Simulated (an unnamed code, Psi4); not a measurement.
# Timings for Li2I2: PBE, MP3 and more

Li2I2 has 4 atoms, and is taken here as neutral and with spin multiplicity 3, which need not be its ground state. A run at the MP3/def2-SVP level (70 basis functions) finished in 6.9 s in Psi4, on 1 thread of an Intel Xeon 6975P-C (Granite Rapids).

Neighbour distances: Li–I 2.71 Å, Li–Li 3.11 Å. Single points, computed with Psi4 1.11. Settings: unrestricted. Hardware for each run: 1 thread of an Intel Xeon 6975P-C (Granite Rapids).

| Method | Basis | Energy (hartree) | Correlation energy (hartree) | Dipole (D) | Wall time | Notes |
| --- | --- | --- | --- | --- | --- | --- |
| HF | STO-3G (64 functions) | −13716.16412 | – | 0.04 | 2.5 s |  |
| HSE06 | def2-SVP (70 functions) | −610.45830 | – | 0.01 | 36 s | core potential; also forces |
| TPSSh | def2-SVP (70 functions) | −610.29643 | – | 0.01 | 31 s | core potential; also forces |
| DSD-PBEP86 | def2-SVP (70 functions) | −609.40325 | – | – | 11 s | 8 frozen orbitals; core potential; density fitting for correlation |
| MP3 | def2-SVP (70 functions) | −608.49930 | −0.27682 | – | 6.9 s | 8 frozen orbitals; core potential |

No ratio to HF/STO-3G is drawn for the higher levels, since the runs differ in settings.

Another geometry was used too. Neighbour distances: Li–I 2.58 Å, Li–Li 2.83 Å. Single points, run with the unnamed code. Settings: def2-TZVP (128 functions); unrestricted; no search from other starts; core potential. Each run used 4 threads of an Arm Neoverse V2.

| Method | Energy (hartree) | Notes |
| --- | --- | --- |
| PBE-D4 | −610.43154 | started from an earlier run |
| r²SCAN-D4 | −610.71736 | started from an earlier run |
| PBE0-D4 | −610.48032 |  |

No ratio to PBE-D4 is drawn for r²SCAN-D4 or PBE0-D4, because of different settings or a start from an earlier run.

The MP3/def2-SVP run was launched with `python run.py`.

Times are wall-clock times, each measured once on a host shared with other jobs, which makes it rough. The unnamed code was a development build of December 2026. The results hold for the settings shown, and need not be converged.
